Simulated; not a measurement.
# How long does CCSD(T) take for C3H9As?

C3H9As has 13 atoms, and is taken here as neutral and with spin multiplicity 1. A run at the CCSD(T)/def2-TZVP level (195 basis functions) needed 83 s, on 4 threads of an Arm Neoverse V1, building on an earlier run. Every run below took under five minutes.

Neighbour distances: C–As 2.01 Å, C–C 1.53 Å, As–H 1.53 Å, C–H 1.10 Å. Single points, run with an electronic-structure code. Settings: def2-TZVP (195 functions); no search from other starts; started from an earlier run. Each run used 4 threads of an Arm Neoverse V1.

| Method | Energy (hartree) | Correlation energy (hartree) | HOMO–LUMO gap (eV) | Wall time | Notes |
| --- | --- | --- | --- | --- | --- |
| BLYP-D4 | −2355.63080 | – | 5.41 | 1.9 s |  |
| PBE-D4 | −2355.13959 | – | 5.46 | 1.8 s |  |
| B97M-V | −2355.23385 | – | 5.88 | 10 s |  |
| r²SCAN-D4 | −2355.55919 | – | 6.05 | 4.1 s |  |
| HF | −2353.07314 | – | 12.67 | 2.4 s |  |
| PBE0-D4 | −2355.22940 | – | 7.36 | 2.6 s |  |
| r²SCAN0-D4 | −2355.53756 | – | 7.75 | 4.7 s |  |
| ωB97X-V | −2355.40596 | – | 11.57 | 8.0 s |  |
| RPA@PBE | −2354.32768 | −1.30562 | – | 4.5 s | 12 frozen orbitals |
| CCSD(T) | −2353.94329 | −0.87012 | – | 83 s | 12 frozen orbitals |

No ratio to PBE-D4 is drawn for the higher levels, because of a start from an earlier run.

The CCSD(T) run was launched with `dft run in.yaml --threads 4 --pin off --events-out ev --progress --plain --max-ram 3916MiB`.

Times are wall-clock times, each measured once on a shared host, where other jobs can slow it. The times of the program are those of a development build of December 2026. The results hold for the settings shown, and need not be converged.
